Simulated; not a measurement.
# C5H6N2Si at 2 levels of theory: results, times and hardware

C5H6N2Si (SMILES C#Cn1cc([SiH3])cn1) has 14 atoms, and is taken here as neutral and with spin multiplicity 1. A run at the r²SCAN-D4/def2-SVP level (146 basis functions) took 5.1 s, on 2 threads of an Intel Xeon at 2.5 GHz (Skylake/Cascade Lake). Every run below took under ten seconds.

Neighbour distances include: Si–C 1.87 Å, N–N 1.34 Å, C–N 1.31 to 1.36 Å, C–C 1.20 to 1.42 Å. Single points, run with an electronic-structure code. Each one ran with 2 threads of an Intel Xeon at 2.5 GHz (Skylake/Cascade Lake).
- r²SCAN-D4 (def2-SVP, 146 functions; no search from other starts): 5.1 s; energy −592.50702 hartree, HOMO–LUMO gap 4.87 eV
- HF (STO-3G, 50 functions): 1.0 s; energy −583.47363 hartree

No cost ratio is given, since the runs differ in settings.

The r²SCAN-D4/def2-SVP run was launched with `dft run input.yaml --threads 2 --pin off --max-ram 5220MiB --events-out events.jsonl --progress --plain --runs-dir runs`.

Times are wall-clock times, each measured once on a shared host, where other jobs can slow it. The times of the program are those of a development build of December 2026. Unless noted, its times include a search for a lower state from other starts. Results belong to these settings; their convergence is not shown here.
